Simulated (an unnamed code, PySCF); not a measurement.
# C5H5FN: results and run times by method

C5H5FN (SMILES Fc1cc[nH+]cc1) has 12 atoms, and is taken here with a charge of +1 and with spin multiplicity 1. A run at the CCSD(T)/def2-SVP level (123 basis functions) took 23 s in the unnamed code, on 2 threads of an Intel Xeon at 2.7 GHz.

Neighbour distances include: C–F 1.30 Å, C–N 1.35 Å, C–C 1.38 to 1.40 Å, N–H 1.02 Å. Single points, run with the unnamed code. Each run used 2 threads of an Intel Xeon at 2.7 GHz.
- PBE0 (def2-SVPD, 183 functions; also forces): 6.6 s; energy −347.26558 hartree, HOMO–LUMO gap 6.68 eV
- MP2 (def2-TZVPP, 287 functions; 7 frozen orbitals): 11 s; energy −347.25656 hartree, correlation energy −1.20752 hartree
- CCSD(T) (def2-SVP, 123 functions; 7 frozen orbitals): 23 s; energy −346.70195 hartree, correlation energy −1.05262 hartree

No ratio to PBE0/def2-SVPD is drawn for MP2/def2-TZVPP or CCSD(T)/def2-SVP, since the runs differ in settings.

Another geometry was used too. Neighbour distances include: C–F 1.31 Å, C–N 1.34 Å, C–C 1.38 to 1.40 Å, N–H 1.02 Å. NMR calculations with field gradients, computed with PySCF 2.14.0 (with in-house routines). Settings: pcSseg-1 (144 functions); density fitting. Hardware for each run: 1 thread of an Arm Neoverse V2.
- B97-D (continuum solvent, methanol; also a triplet excitation): mean C shielding 39.6 ppm, mean H shielding 22.89 ppm, HOMO–LUMO gap 4.85 eV
- PBE0: mean C shielding 37.9 ppm, mean H shielding 22.72 ppm, HOMO–LUMO gap 6.80 eV

Neighbour distances include: C–F 1.31 Å, C–N 1.34 Å, C–C 1.38 to 1.40 Å, N–H 1.02 Å. Single point, run with the unnamed code. Settings: def2-SVP (123 functions); no search from other starts. r²SCAN-D4 took 2.6 s on 2 threads of an Intel Xeon at 2.7 GHz. Result: energy −347.44439 hartree.

The CCSD(T)/def2-SVP run was launched with `dft run input.yaml --threads 2 --pin off --max-ram 4350MiB --events-out events.jsonl --progress --plain --runs-dir runs`.

Each time is the wall time of a single run on a shared host, where other jobs can slow it. The times of the unnamed code are those of a development build of December 2026. Unless noted, its times include a search for a lower state from other starts. The results hold for the settings shown, and need not be converged.
